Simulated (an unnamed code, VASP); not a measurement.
# The cost of calculations on PtTe2

The system is a slab of composition PtTe2. A run at the PBE0 level (3 atoms, 6×6×1 k mesh) took 97 s in the unnamed code, on one NVIDIA H100 GPU and 2 threads of an AMD EPYC 7R13 (Zen 3).

Cell: 3 atoms, edges of 3.983, 3.983 and 30.527 Å, angles of 90°, 90° and 120°. Single points with forces, stress and bands on a path, computed with the unnamed code. Settings: no spin polarisation.

| Method | Basis | k mesh | Gap (eV) | Largest force (eV/Å) | Wall time | Hardware | Notes |
| --- | --- | --- | --- | --- | --- | --- | --- |
| PBE | PAW, 420 eV | 12×12×1 | 0.71 | 0.147 | 9.2 s | 2 threads, AMD EPYC 7R13 (Zen 3) | also fields on a grid |
| r²SCAN | PAW, 500 eV | 12×12×1 | 0.86 | 0.004 | 17 s | 2 threads, AMD EPYC 7R13 (Zen 3) |  |
| PBE0 | PAW, 420 eV | 6×6×1 | 1.98 | 0.266 | 97 s | 1 × NVIDIA H100 + 2 threads, AMD EPYC 7R13 (Zen 3) |  |
| r²SCAN0 | PAW, 500 eV | 6×6×1 | 2.09 | 0.346 | 62 s | 1 × NVIDIA H100 + 2 threads, AMD EPYC 7R13 (Zen 3) |  |
| r²SCANh | PAW, 500 eV | 6×6×1 | 1.52 | 0.141 | 51 s | 1 × NVIDIA H100 + 2 threads, AMD EPYC 7R13 (Zen 3) |  |

No ratio to PBE is drawn for the higher levels, since the runs differ in hardware or settings.

Another structure of this composition, at the start: 3 atoms, edges of 4.027, 4.027 and 30.527 Å, angles of 90°, 90° and 120°. Relaxations of the atoms and part of the cell, computed with the unnamed code. Settings: a 6×6×1 k mesh; no spin polarisation. Each one ran with one NVIDIA H100 GPU and 2 threads of an AMD EPYC 7R13 (Zen 3).

| Method | Basis | Gap (eV) | Wall time |
| --- | --- | --- | --- |
| PBEsol | PAW, 420 eV | 0.99 | 22 s |
| r²SCAN | PAW, 500 eV | 1.15 | 20 s |

No cost ratio is given, since the runs differ in settings.

Cell: 3 atoms, edges of 3.983, 3.983 and 30.527 Å, angles of 90°, 90° and 120°. Single points with forces and stress, run with VASP 6.6.1. Settings: a 6×6×1 k mesh; no spin polarisation. Each run used 1 MPI rank on an Intel Xeon.

| Method | Basis | Gap (eV) | Largest force (eV/Å) | Notes |
| --- | --- | --- | --- | --- |
| PBE | PAW (Pt, Te), 400 eV | 0.96 | 0.118 | also fields on a grid |
| r²SCAN | PAW (Pt, Te), 440 eV | 1.15 | 0.008 |  |
| r²SCANh | PAW (Pt, Te), 440 eV | 1.52 | 0.162 |  |

The starting cell is the same as just above. Relaxation of the atoms and part of the cell, run with the unnamed code. Settings: plane waves to 420 eV with PAW; a 6×6×1 k mesh; no spin polarisation. HSE06 took 2.3 min on one NVIDIA H100 GPU and 2 threads of an AMD EPYC 7R13 (Zen 3). Result: gap 1.42 eV.

Each step of the r²SCANh (VASP) run was launched with `mpirun -np 1 vasp_std > vasp.out`.

Times are wall-clock times, each measured once on a host shared with other jobs, which makes it rough. Other jobs may have used the GPU too. The unnamed code was a development build of December 2026, and later builds may differ in speed. Gaps lie between the cell's highest filled and lowest empty level on the k mesh. Results belong to these settings; their convergence is not shown here.
